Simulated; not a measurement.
# How long does CCSD(T) take for C3H9BO2S?

C3H9BO2S (SMILES CCOB(O)SC) has 16 atoms, and is taken here as neutral and with spin multiplicity 1. A run at the CCSD(T)/def2-SVP level (147 basis functions) finished in 37 s, on 4 threads of an Arm Neoverse V1.

Neighbour distances include: C–S 1.83 Å, B–S 1.83 Å, C–O 1.42 Å, B–O 1.36 Å. Single points, computed with an electronic-structure code. Hardware for each run: 4 threads of an Arm Neoverse V1.

| Method | Basis | Energy (hartree) | Correlation energy (hartree) | Wall time | Notes |
| --- | --- | --- | --- | --- | --- |
| MP2 | def2-TZVPP (354 functions) | −692.32511 | −1.27231 | 9.6 s | 11 frozen orbitals |
| CCSD(T) | def2-SVP (147 functions) | −691.68565 | −1.11013 | 37 s | 11 frozen orbitals |

No ratio is drawn from the two times, since the runs differ in settings.

Another geometry was used too. Neighbour distances include: C–S 1.83 Å, B–S 1.81 Å, C–O 1.41 Å, B–O 1.35 to 1.36 Å. Single point, run with an electronic-structure code. Settings: def2-SVP (147 functions); no search from other starts. r²SCAN-D4 took 2.0 s on 4 threads of an Arm Neoverse V1. Result: energy −692.81589 hartree.

The CCSD(T)/def2-SVP run was launched with `dft run input.yaml --threads 4 --pin off --max-ram 7830MiB --events-out events.jsonl --progress --plain --runs-dir runs`.

Each time is the wall time of a single run on a shared host, where other jobs can slow it. The times of the program are those of a development build of December 2026. Unless noted, its times include a search for a lower state from other starts. Results belong to these settings; their convergence is not shown here.
